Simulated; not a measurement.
How long does r²SCAN take for SiBr5?

The system is a crystal of composition SiBr5. A run at the r²SCAN level (6 atoms, 6×6×6 k mesh) finished in 50 s, on 1 thread of an Intel Xeon at 2.5 GHz (Skylake/Cascade Lake). Every run below took under five minutes.

Cell: 6 atoms, space group P-43m, edges of 6.467 Å, angles of 90°, 45.08 Å³ per atom. Single points with forces and stress, computed with an electronic-structure code. Settings: a 6×6×6 k mesh; no spin polarisation. Each one ran with 1 thread of an Intel Xeon at 2.5 GHz (Skylake/Cascade Lake).

Method  Basis        Gap (eV)  Pressure (GPa)  Largest force (eV/Å)  Wall time  Notes
PBE     PAW, 420 eV  none      0.0             0.001                 4.4 min    also bands on a path, DOS, Bader charges, populations and fields on a grid
r²SCAN  PAW, 500 eV  none      −0.7            0.291                 50 s

No ratio is drawn from the two times, since the runs differ in settings.

The r²SCAN run was launched with:
    dft run input.yaml --threads 1 --pin off --max-ram 2560MiB --backend cpu --events-out ev --progress --plain --runs-dir out

Times are wall-clock times, each measured once on a shared host, where other jobs can slow it. The program was a development build of December 2026, and later builds may differ in speed. The results hold for the settings shown, and need not be converged.
